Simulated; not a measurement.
The cost of calculations on Rb3Cd

The system is a crystal of composition Rb3Cd. A run at the r²SCAN level (4 atoms, 6×6×6 k mesh) needed 95 s, on 1 thread of an Arm Neoverse N1. Every run below took under five minutes.

Cell: 4 atoms, space group I4/mmm, edges of 6.304, 6.304 and 7.784 Å, angles of 113.9°, 113.9° and 90°, 63.40 Å³ per atom. Single points with forces, stress, Bader charges and fields on a grid, computed with an electronic-structure code. Settings: a 6×6×6 k mesh; no spin polarisation. Each one ran with 1 thread of an Arm Neoverse N1.

Method  Basis        Gap (eV)  Pressure (GPa)  Wall time
PBEsol  PAW, 420 eV  none      −0.4            41 s
r²SCAN  PAW, 500 eV  none      −0.2            95 s

No cost ratio is given, since the runs differ in settings.

The r²SCAN run was launched with:
    dft run input.yaml --threads 1 --pin off --max-ram 2560MiB --backend cpu --events-out ev --progress --plain --runs-dir out

Each time is the wall time of a single run on a shared host, where other jobs can slow it. The times of the program are those of a development build of December 2026. The results hold for the settings shown, and need not be converged.
